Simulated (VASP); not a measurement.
# Y2Sb2 at 2 levels of theory: results, times and hardware

The system is a slab of composition Y2Sb2. A run at the HSE06 level (4 atoms, 4×4×1 k mesh) finished in 11 min in VASP, on one NVIDIA H100 GPU and 1 MPI rank on an AMD EPYC 7R13 (Zen 3).

Cell: 4 atoms, edges of 4.377, 4.377 and 29.900 Å, angles of 90°. Single point with forces and stress, computed with VASP 6.6.1. Settings: plane waves to 520 eV with PAW (Sb, Y_sv); a 4×4×1 k mesh; no spin polarisation. HSE06 took 11 min on one NVIDIA H100 GPU and 1 MPI rank on an AMD EPYC 7R13 (Zen 3). Result: gap 0.14 eV, largest force 0.122 eV/Å.

The time of HSE06 includes a first step with PBE, which took 37 s.

Another structure of this composition: 4 atoms, edges of 4.377, 4.377 and 21.361 Å, angles of 90°, 90° and 60°. Single point with forces and stress, run with VASP 6.6.1. Settings: plane waves to 520 eV with PAW (Sb, Y_sv); a 5×5×1 k mesh; no spin polarisation. PBEsol took 3.7 min with 1 MPI rank on an Intel Xeon Platinum 8259CL (Cascade Lake). Result: no gap, largest force 0.800 eV/Å.

The forces show that the atoms are well away from equilibrium.

Each step of the HSE06 run was launched with `mpirun -np 1 vasp_std > vasp.out`.

Times are wall-clock times, each measured once on a shared host, where other jobs can slow it. Other jobs may have used the GPU too. Gaps lie between the cell's highest filled and lowest empty level on the k mesh. The results hold for the settings shown, and need not be converged.
